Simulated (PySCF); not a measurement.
# How long does PBE0 take for C3H8GeO2S?

C3H8GeO2S (SMILES C[S][GeH]1[O]CC[O]1) has 15 atoms, and is taken here as neutral and with spin multiplicity 1. An NMR calculation at the PBE0/pcSseg-1 level (190 basis functions) finished in 15 s in PySCF, on 1 thread of an AMD EPYC 9R45 (Zen 5). Every run below took under a minute.

Neighbour distances include: Ge–S 2.20 Å, Ge–O 1.80 Å, C–S 1.83 Å, C–O 1.41 Å. NMR calculations, computed with PySCF 2.14.0 (with in-house routines). Settings: pcSseg-1 (190 functions); density fitting.
- revPBE: 34 s on 1 thread of an Arm Neoverse V2; mean C shielding 130.8 ppm, mean H shielding 27.98 ppm, HOMO–LUMO gap 5.04 eV
- PBE0 (also field gradients): 15 s on 1 thread of an AMD EPYC 9R45 (Zen 5); mean C shielding 136.9 ppm, mean H shielding 28.03 ppm, HOMO–LUMO gap 7.30 eV

No cost ratio is given, since the runs differ in hardware and settings.

Each time is the wall time of a single run on a shared host, where other jobs can slow it. Results belong to these settings; their convergence is not shown here.
